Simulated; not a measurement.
# CH5CaGa: results and run times by method

CH5CaGa has 8 atoms, and is taken here as neutral and with spin multiplicity 1. A run at the r²SCAN-D4/def2-SVP level (95 basis functions) took 2.4 s, on 2 threads of an Arm Neoverse V1.

Neighbour distances include: Ca–Ga 3.08 Å, Ga–C 1.96 Å, Ca–C 2.33 Å, Ga–H 1.59 to 1.76 Å. Single points, computed with an electronic-structure code. Each one ran with 2 threads of an Arm Neoverse V1.

| Method | Basis | Energy (hartree) | Wall time | Notes |
| --- | --- | --- | --- | --- |
| r²SCAN-D4 | def2-SVP (95 functions) | −2643.04874 | 2.4 s | no search from other starts |
| HF | STO-3G (41 functions) | −2611.00549 | 0.46 s |  |

No cost ratio is given, since the runs differ in settings.

The r²SCAN-D4/def2-SVP run was launched with `dft run input.yaml --threads 2 --pin off --max-ram 4350MiB --events-out events.jsonl --progress --plain --runs-dir runs`.

Each time is the wall time of a single run on a host shared with other jobs, which makes it rough. The program was a development build of December 2026, and later builds may differ in speed. Unless noted, its times include a search for a lower state from other starts. The results hold for the settings shown, and need not be converged.
